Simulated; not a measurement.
# ReAlSi: results and run times by method

The system is a crystal of composition ReAlSi. A run at the r²SCAN0 level (3 atoms, 8×8×8 k mesh) took 55 s, on 4 threads of an Arm Neoverse V2. Every run below took under a minute.

Cell: 3 atoms, space group I4mm, edges of 4.598 Å, angles of 139.6°, 139.6° and 58.4°, 13.47 Å³ per atom. Single points with forces, stress and populations, computed with an electronic-structure code. Settings: an 8×8×8 k mesh; no spin polarisation. Hardware for each run: 4 threads of an Arm Neoverse V2.

| Method | Basis | Gap (eV) | Pressure (GPa) | Largest force (eV/Å) | Wall time | Notes |
| --- | --- | --- | --- | --- | --- | --- |
| PBE | PAW, 420 eV | 0.31 | 4.2 | 0.003 | 1.4 s | also fields on a grid |
| r²SCAN0 | PAW, 500 eV | 1.72 | −4.6 | 0.333 | 55 s | also DOS |

No cost ratio is given, since the runs differ in settings.

The r²SCAN0 run was launched with `dft run input.yaml --threads 4 --pin off --max-ram 8192MiB --backend cpu --events-out ev --progress --plain --runs-dir out`.

Times are wall-clock times, each measured once on a host shared with other jobs, which makes it rough. The program was a development build of December 2026, and later builds may differ in speed. Gaps are read on the k mesh, which can miss the band edges. The results hold for the settings shown, and need not be converged.
